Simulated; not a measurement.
# How long does MP2 take for C2H6Si2?

C2H6Si2 has 10 atoms, and is taken here with a charge of +1 and with spin multiplicity 2. A run at the MP2/def2-QZVPP level (422 basis functions) took 97 s, on 4 threads of an Intel Xeon Platinum 8488C (Sapphire Rapids). Every run below took under five minutes.

Neighbour distances: Si–C 1.86 Å, C–C 1.26 Å, Si–H 1.48 to 1.49 Å. Single points, run with an electronic-structure code. Settings: unrestricted. Each one ran with 4 threads of an Intel Xeon Platinum 8488C (Sapphire Rapids).

| Method | Basis | Energy (hartree) | Correlation energy (hartree) | Wall time | Notes |
| --- | --- | --- | --- | --- | --- |
| LDA | def2-TZVPP | −655.33411 | – | 6.6 s |  |
| PBE-D4 | def2-TZVPP | −658.02389 | – | 10 s |  |
| r²SCAN-D4 | def2-TZVPP | −658.32899 | – | 19 s |  |
| B3LYP-D4 | def2-TZVPP | −658.49217 | – | 9.6 s |  |
| PBE0-D4 | def2-SVP (94 functions) | −657.79157 | – | 2.5 s |  |
| ωB97M-V | def2-TZVPP | −658.33727 | – | 20 s |  |
| B2PLYP | def2-TZVPP | −658.11169 | – | 15 s | 12 frozen orbitals |
| MP2 | def2-QZVPP (422 functions) | −657.32071 | −0.52294 | 97 s | 12 frozen orbitals |
| CCSD(T) | def2-TZVPP | −657.35153 | −0.57528 | 62 s | 12 frozen orbitals |

No ratio to PBE-D4/def2-TZVPP is drawn for the higher levels, because of different settings or searches for a lower state.

The MP2/def2-QZVPP run was launched with `dft run input.yaml --threads 4 --pin off --max-ram 10240MiB --backend cpu --events-out ev --progress --plain --runs-dir out`.

Each time is the wall time of a single run on a shared host, where other jobs can slow it. The program was a development build of December 2026, and later builds may differ in speed. Unless noted, its times include a search for a lower state from other starts. Results belong to these settings; their convergence is not shown here.
